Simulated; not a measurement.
# C6H2I2OS at 3 levels of theory: results, times and hardware

C6H2I2OS (SMILES Ic1oc2ccsc2c1I) has 12 atoms, and is taken here as neutral and with spin multiplicity 1. A run at the PBE0-D4/def2-TZVP level (366 basis functions) finished in 6.9 s, on 8 threads of an Arm Neoverse V2. Every run below took under ten seconds.

Neighbour distances include: C–I 2.07 to 2.08 Å, C–S 1.72 to 1.73 Å, C–O 1.35 Å, C–C 1.36 to 1.41 Å. Single points, run with an electronic-structure code. Each run used 8 threads of an Arm Neoverse V2.

| Method | Basis | Energy (hartree) | HOMO–LUMO gap (eV) | Wall time | Notes |
| --- | --- | --- | --- | --- | --- |
| r²SCAN-D4 | def2-SVP (178 functions) | −1298.30731 | 3.45 | 2.1 s | no search from other starts; core potential |
| HF | STO-3G (100 functions) | −14393.98369 | – | 0.85 s |  |

No cost ratio is given, since the runs differ in settings.

Another geometry was used too. Neighbour distances include: C–I 2.06 Å, C–S 1.72 to 1.74 Å, C–O 1.35 to 1.36 Å, C–C 1.37 to 1.43 Å. Single point, run with an electronic-structure code. Settings: def2-TZVP (366 functions); core potential. PBE0-D4 took 6.9 s on 8 threads of an Arm Neoverse V2. Result: energy −1298.32080 hartree.

The PBE0-D4/def2-TZVP run was launched with `dft run input.yaml --threads 8 --pin off --max-ram 13920MiB --events-out events.jsonl --progress --plain --runs-dir runs`.

Each time is the wall time of a single run on a host shared with other jobs, which makes it rough. The program was a development build of December 2026, and later builds may differ in speed. Unless noted, its times include a search for a lower state from other starts. The results hold for the settings shown, and need not be converged.
